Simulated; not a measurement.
# Timings for C3H4AgIN2: PBE, RPA@PBE and more

C3H4AgIN2 has 11 atoms, and is taken here as neutral and with spin multiplicity 1. A run at the RPA@PBE/def2-TZVP level (269 basis functions) finished in 7.0 s, on 4 threads of an Intel Xeon 6975P-C (Granite Rapids), building on an earlier run. Every run below took under ten seconds.

Neighbour distances include: Ag–I 2.59 Å, Ag–C 2.07 Å, C–N 1.36 to 1.39 Å, C–C 1.37 Å. Single points, run with an electronic-structure code. Settings: no search from other starts. Each run used 4 threads of an Intel Xeon 6975P-C (Granite Rapids).

| Method | Basis | Energy (hartree) | Correlation energy (hartree) | HOMO–LUMO gap (eV) | Dipole (D) | Wall time | Notes |
| --- | --- | --- | --- | --- | --- | --- | --- |
| PBE-D4 | def2-TZVP (269 functions) | −670.82797 | – | 2.97 | 11.69 | 2.1 s | core potential; started from an earlier run; also forces |
| r²SCAN-D4 | def2-TZVP (269 functions) | −671.13052 | – | 3.37 | – | 3.4 s | core potential; started from an earlier run |
| HF | STO-3G (83 functions) | −12219.34865 | – | 10.27 | – | 0.60 s |  |
| HSE06-D4 | def2-TZVP (269 functions) | −670.82580 | – | 4.13 | – | 3.3 s | core potential; started from an earlier run |
| PBE0-D4 | def2-TZVP (269 functions) | −670.84057 | – | 4.89 | – | 3.6 s | core potential; started from an earlier run |
| r²SCANh-D4 | def2-TZVP (269 functions) | −671.09040 | – | 4.08 | – | 4.4 s | core potential; started from an earlier run |
| MP2 | def2-TZVP (269 functions) | −669.61038 | −1.86316 | – | – | 3.8 s | 9 frozen orbitals; core potential; started from an earlier run |
| RPA@PBE | def2-TZVP (269 functions) | −670.25755 | −2.59409 | – | – | 7.0 s | 9 frozen orbitals; core potential; started from an earlier run |

No ratio to PBE-D4/def2-TZVP is drawn for the higher levels, since the runs differ in settings.

The RPA@PBE/def2-TZVP run was launched with `dft run in.yaml --threads 4 --pin off --events-out ev --progress --plain --max-ram 4787MiB`.

Times are wall-clock times, each measured once on a host shared with other jobs, which makes it rough. The program was a development build of December 2026, and later builds may differ in speed. Results belong to these settings; their convergence is not shown here.
